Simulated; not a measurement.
# Timings for Mg3SI4: PBE and r²SCAN

The system is a crystal of composition Mg3SI4. A run at the r²SCAN level (8 atoms, 6×6×2 k mesh) needed 15 s, on 1 thread of an Intel Xeon 6975P-C (Granite Rapids). Every run below took under a minute.

Cell: 8 atoms, space group P-3m1, edges of 4.054, 4.054 and 18.917 Å, angles of 90°, 90° and 120°, 33.65 Å³ per atom. Single points with forces and stress, computed with an electronic-structure code. Settings: no spin polarisation. Each run used 1 thread of an Intel Xeon 6975P-C (Granite Rapids).

| Method | Basis | k mesh | Gap (eV) | Pressure (GPa) | Largest force (eV/Å) | Wall time |
| --- | --- | --- | --- | --- | --- | --- |
| PBE | PAW, 420 eV | 6×6×1 | 2.60 | 0.0 | 0.001 | 3.9 s |
| r²SCAN | PAW, 500 eV | 6×6×2 | 3.18 | −0.5 | 0.062 | 15 s |

No cost ratio is given, since the runs differ in settings.

The r²SCAN run was launched with `dft run input.yaml --threads 1 --pin off --max-ram 2560MiB --backend cpu --events-out ev --progress --plain --runs-dir out`.

Times are wall-clock times, each measured once on a shared host, where other jobs can slow it. The program was a development build of December 2026, and later builds may differ in speed. Gaps are read on the k mesh, which can miss the band edges. Results belong to these settings; their convergence is not shown here.
